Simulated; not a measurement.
The cost of calculations on C2H5F3Si

C2H5F3Si has 11 atoms, and is taken here with a charge of −1 and with spin multiplicity 2. A run at the RPA@HF/def2-TZVP level (222 basis functions) finished in 18 s, on 4 threads of an Intel Xeon Platinum 8488C (Sapphire Rapids).

Neighbour distances: Si–F 1.58 Å, Si–C 1.83 Å, C–C 1.53 Å, C–H 1.09 to 1.10 Å. Single point, run with an electronic-structure code. Settings: def2-TZVP (222 functions); unrestricted. RPA@HF (10 frozen orbitals) took 18 s on 4 threads of an Intel Xeon Platinum 8488C (Sapphire Rapids). Result: energy −667.61442 hartree, correlation energy −1.42314 hartree.

Another geometry was used too. Neighbour distances: Si–F 1.60 to 1.61 Å, Si–C 1.84 Å, C–C 1.53 Å, C–H 1.10 Å. Single point, run with an electronic-structure code. Settings: def2-SVPD (173 functions); unrestricted; no search from other starts. PBE0 took 3.6 s on 2 threads of an Intel Xeon 6975P-C (Granite Rapids). Result: energy −667.54324 hartree.

The RPA@HF/def2-TZVP run was launched with:
    dft run in.yaml --threads 4 --pin off --events-out ev --progress --plain --max-ram 10444MiB

Times are wall-clock times, each measured once on a shared host, where other jobs can slow it. The program was a development build of December 2026, and later builds may differ in speed. Unless noted, its times include a search for a lower state from other starts. The results hold for the settings shown, and need not be converged.
